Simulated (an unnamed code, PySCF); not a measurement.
# The cost of calculations on HfHSCl3

HfHSCl3 (SMILES [SH][Hf]([Cl])([Cl])[Cl]) has 6 atoms, and is taken here as neutral and with spin multiplicity 1. A run at the CCSD(T)/def2-TZVPP level (238 basis functions) needed 1.9 min in the unnamed code, on 4 threads of an Intel Xeon Platinum 8259CL (Cascade Lake).

Neighbour distances: Hf–Cl 2.32 Å, Hf–S 2.41 Å, S–H 1.35 Å. Single points, computed with the unnamed code. Settings: core potential. Hardware for each run: 4 threads of an Intel Xeon Platinum 8259CL (Cascade Lake).

| Method | Basis | Energy (hartree) | Correlation energy (hartree) | HOMO–LUMO gap (eV) | Dipole (D) | Wall time | Notes |
| --- | --- | --- | --- | --- | --- | --- | --- |
| LDA | def2-TZVPP (238 functions) | −1821.82879 | – | 3.86 | – | 1.5 s |  |
| revPBE-D4 | def2-TZVPP (238 functions) | −1827.50896 | – | 3.97 | – | 2.2 s |  |
| B97M-V | def2-TZVPP (238 functions) | −1827.32952 | – | 4.52 | – | 7.5 s |  |
| r²SCAN-D4 | def2-TZVPP (238 functions) | −1827.68651 | – | 4.41 | 0.65 | 5.5 s | also forces |
| HSE06-D4 | def2-TZVPP (238 functions) | −1827.14270 | – | 5.20 | – | 4.3 s |  |
| PBE0-D4 | def2-TZVPP (238 functions) | −1827.17436 | – | 5.97 | – | 3.9 s |  |
| r²SCANh-D4 | def2-TZVPP (238 functions) | −1827.66207 | – | 5.16 | – | 6.0 s |  |
| PBE-QIDH | def2-TZVPP (238 functions) | −1826.75537 | – | – | – | 6.5 s | 20 frozen orbitals |
| MP2 | def2-QZVPP (391 functions) | −1825.69132 | −1.18039 | – | – | 14 s | 20 frozen orbitals |
| RPA@PBE | def2-TZVPP (238 functions) | −1826.06928 | −1.68581 | – | – | 5.5 s | 20 frozen orbitals |
| CCSD(T) | def2-TZVPP (238 functions) | −1825.62294 | −1.16182 | – | – | 1.9 min | 20 frozen orbitals |

With matching settings and hardware, PBE-QIDH/def2-TZVPP took about 4.3 times as long as LDA/def2-TZVPP, RPA@PBE/def2-TZVPP about 3.7 times and CCSD(T)/def2-TZVPP about 75 times. No ratio to LDA/def2-TZVPP is drawn for r²SCAN-D4/def2-TZVPP or MP2/def2-QZVPP, since the runs differ in settings.

Neighbour distances: Hf–Cl 2.32 Å, Hf–S 2.41 Å, S–H 1.35 Å. Single points, computed with PySCF 2.14.0. Settings: density fitting; core potential. Hardware for each run: 2 threads of an Intel Xeon 6975P-C (Granite Rapids).

| Method | Basis | Energy (hartree) | Correlation energy (hartree) | HOMO–LUMO gap (eV) | Dipole (D) | Notes |
| --- | --- | --- | --- | --- | --- | --- |
| PBE-D4 | def2-TZVPP (238 functions) | −1827.06550 | – | 3.94 | 0.62 |  |
| r²SCAN-D4 | def2-TZVPP (238 functions) | −1827.68680 | – | 4.41 | 0.66 |  |
| PBE0-D4 | def2-TZVPP (238 functions) | −1827.17438 | – | 5.97 | 0.65 |  |
| B2PLYP | def2-TZVPP (238 functions) | −1827.15634 | – | – | – | 20 frozen orbitals |
| MP2 | def2-TZVPP (238 functions) | −1825.51841 | −1.05739 | – | – | 20 frozen orbitals |
| CCSD(T) | def2-TZVP (194 functions) | −1825.56786 | −1.11181 | – | – | 20 frozen orbitals |

The CCSD(T)/def2-TZVPP run was launched with `dft run in.yaml --threads 4 --pin off --events-out ev --progress --plain --max-ram 10444MiB`.

Times are wall-clock times, each measured once on a host shared with other jobs, which makes it rough. The unnamed code was a development build of December 2026, and later builds may differ in speed. Unless noted, its times include a search for a lower state from other starts. Results belong to these settings; their convergence is not shown here.
